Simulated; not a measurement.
# CHNSi: results and run times by method

CHNSi (SMILES N=C=[Si]) has 4 atoms, and is taken here as neutral and with spin multiplicity 1. A geometry optimisation at the PBE0/def2-TZVP level (105 basis functions) finished in 14 s, on 1 thread of an Arm Neoverse V2. Every run below took under a minute.

Neighbour distances: Si–C 1.77 Å, C–N 1.24 Å, N–H 1.03 Å. Single points, run with an electronic-structure code. Each one ran with 1 thread of an Arm Neoverse V1.
- r²SCAN-D4 (def2-SVP, 51 functions; no search from other starts): 0.97 s; energy −382.58210 hartree
- HF (STO-3G, 20 functions): 0.08 s; energy −377.13840 hartree

No cost ratio is given, since the runs differ in settings.

Neighbour distances at the start: Si–C 1.77 Å, C–N 1.24 Å, N–H 1.03 Å. Geometry optimisation, computed with an electronic-structure code. Settings: def2-TZVP (105 functions). PBE0 took 14 s on 1 thread of an Arm Neoverse V2. Result: energy −382.63763 hartree, dipole 1.35 D.

The PBE0/def2-TZVP run was launched with `dft run in.yaml --threads 1 --pin off --events-out ev --progress --plain --max-ram 2176MiB`.

Each time is the wall time of a single run on a shared host, where other jobs can slow it. The times of the program are those of a development build of December 2026. Unless noted, its times include a search for a lower state from other starts. Results belong to these settings; their convergence is not shown here.
